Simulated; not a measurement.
# The cost of calculations on ZnGe4

The system is a crystal of composition ZnGe4. A run at the r²SCAN level (10 atoms, 6×6×6 k mesh) took 2.6 min, on 1 thread of an Intel Xeon at 2.5 GHz (Skylake/Cascade Lake). Every run below took under ten minutes.

Cell: 10 atoms, space group R-3, edges of 6.427 Å, angles of 63.6°, 20.25 Å³ per atom. Single points with forces and stress, computed with an electronic-structure code. Settings: a 6×6×6 k mesh; no spin polarisation. Each run used 1 thread of an Intel Xeon at 2.5 GHz (Skylake/Cascade Lake).

| Method | Basis | Gap (eV) | Pressure (GPa) | Largest force (eV/Å) | Wall time | Notes |
| --- | --- | --- | --- | --- | --- | --- |
| PBE | PAW, 420 eV | none | 0.0 | 0.003 | 9.8 min | also bands on a path, DOS, Bader charges, populations and fields on a grid |
| r²SCAN | PAW, 500 eV | none | −2.4 | 0.093 | 2.6 min |  |

No ratio is drawn from the two times, since the runs differ in settings.

The r²SCAN run was launched with `dft run input.yaml --threads 1 --pin off --max-ram 2560MiB --backend cpu --events-out ev --progress --plain --runs-dir out`.

Times are wall-clock times, each measured once on a shared host, where other jobs can slow it. The program was a development build of December 2026, and later builds may differ in speed. The results hold for the settings shown, and need not be converged.
